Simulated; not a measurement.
# What PBE and CCSD(T) cost for CH7SSbSi

CH7SSbSi (SMILES [CH3][Sb]([SiH3])[SH]) has 11 atoms, and is taken here as neutral and with spin multiplicity 1. A run at the CCSD(T)/def2-TZVPP level (263 basis functions) took 3.8 min, on 4 threads of an Arm Neoverse V2.

Neighbour distances include: Sb–S 2.44 Å, Si–Sb 2.57 Å, C–Sb 2.16 Å, S–H 1.34 Å. Single points, run with an electronic-structure code. Settings: core potential. Hardware for each run: 4 threads of an Arm Neoverse V2.

| Method | Basis | Energy (hartree) | Correlation energy (hartree) | HOMO–LUMO gap (eV) | Dipole (D) | Wall time | Notes |
| --- | --- | --- | --- | --- | --- | --- | --- |
| PBE-D4 | def2-TZVPP (263 functions) | −969.93935 | – | 3.97 | 1.81 | 2.7 s | also forces |
| r²SCAN-D4 | def2-TZVPP (263 functions) | −970.33516 | – | 4.40 | 1.93 | 5.5 s | also forces |
| B3LYP-D4 | def2-TZVPP (263 functions) | −970.46542 | – | 5.42 | 1.87 | 6.0 s | also forces |
| PBE0-D4 | def2-TZVPP (263 functions) | −970.02118 | – | 5.84 | – | 3.8 s |  |
| ωB97X-V | def2-TZVPP (263 functions) | −970.18192 | – | 9.94 | – | 9.5 s |  |
| B2PLYP | def2-TZVPP (263 functions) | −969.81631 | – | – | – | 7.0 s | 15 frozen orbitals |
| MP2 | def2-QZVPP (489 functions) | −968.87284 | −1.11886 | – | – | 23 s | 15 frozen orbitals |
| CCSD(T) | def2-TZVPP (263 functions) | −968.64926 | −0.91974 | – | – | 3.8 min | 15 frozen orbitals |

With matching settings and hardware, r²SCAN-D4/def2-TZVPP took about 2.1 times as long as PBE-D4/def2-TZVPP, and B3LYP-D4/def2-TZVPP about 2.3 times. No ratio to PBE-D4/def2-TZVPP is drawn for the other higher levels, since the runs differ in settings.

The CCSD(T)/def2-TZVPP run was launched with `dft run in.yaml --threads 4 --pin off --events-out ev --progress --plain --max-ram 10444MiB`.

Each time is the wall time of a single run on a shared host, where other jobs can slow it. The program was a development build of December 2026, and later builds may differ in speed. Unless noted, its times include a search for a lower state from other starts. The results hold for the settings shown, and need not be converged.
